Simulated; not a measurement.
# Timings for Al4Sb3: PBE, PBE0 and more

Al4Sb3 has 7 atoms, and is taken here as neutral and with spin multiplicity 2. A run at the PBE0-D4/def2-TZVP level (298 basis functions) took 57 s, on 4 threads of an Arm Neoverse V1, building on an earlier run.

Neighbour distances: Al–Sb 2.56 to 2.67 Å, Al–Al 2.52 to 2.76 Å. Single points, computed with an electronic-structure code. Settings: def2-TZVP (298 functions); unrestricted; no search from other starts; core potential; started from an earlier run. Each run used 4 threads of an Arm Neoverse V1.

| Method | Energy (hartree) | Dipole (D) | Wall time | Notes |
| --- | --- | --- | --- | --- |
| PBE-D4 | −1690.14868 | 0.62 | 15 s | also forces |
| r²SCAN-D4 | −1690.85023 | – | 30 s |  |
| PBE0-D4 | −1690.25075 | – | 57 s |  |

No ratio to PBE-D4 is drawn for r²SCAN-D4 or PBE0-D4, since the runs differ in settings.

The PBE0-D4 run was launched with `dft run in.yaml --threads 4 --pin off --events-out ev --progress --plain --max-ram 6963MiB`.

Times are wall-clock times, each measured once on a shared host, where other jobs can slow it. The program was a development build of December 2026, and later builds may differ in speed. The results hold for the settings shown, and need not be converged.
